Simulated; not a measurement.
# CH4AlGaGe at 2 levels of theory: results, times and hardware

CH4AlGaGe has 8 atoms, and is taken here as neutral and with spin multiplicity 1. A run at the r²SCAN-D4/def2-SVP level (116 basis functions) finished in 3.0 s, on 2 threads of an Intel Xeon Platinum 8259CL (Cascade Lake).

Neighbour distances include: Ga–Ge 2.89 Å, Ga–Al 2.80 Å, Ge–C 1.78 Å, Al–C 2.02 Å. Single points, computed with an electronic-structure code. Each one ran with 2 threads of an Intel Xeon Platinum 8259CL (Cascade Lake).

| Method | Basis | Energy (hartree) | HOMO–LUMO gap (eV) | Wall time | Notes |
| --- | --- | --- | --- | --- | --- |
| r²SCAN-D4 | def2-SVP (116 functions) | −4284.05687 | 2.28 | 3.0 s | no search from other starts |
| HF | STO-3G (54 functions) | −4231.16540 | – | 3.3 s |  |

No cost ratio is given, since the runs differ in settings.

The r²SCAN-D4/def2-SVP run was launched with `dft run input.yaml --threads 2 --pin off --max-ram 4350MiB --events-out events.jsonl --progress --plain --runs-dir runs`.

Each time is the wall time of a single run on a shared host, where other jobs can slow it. The program was a development build of December 2026, and later builds may differ in speed. Unless noted, its times include a search for a lower state from other starts. Results belong to these settings; their convergence is not shown here.
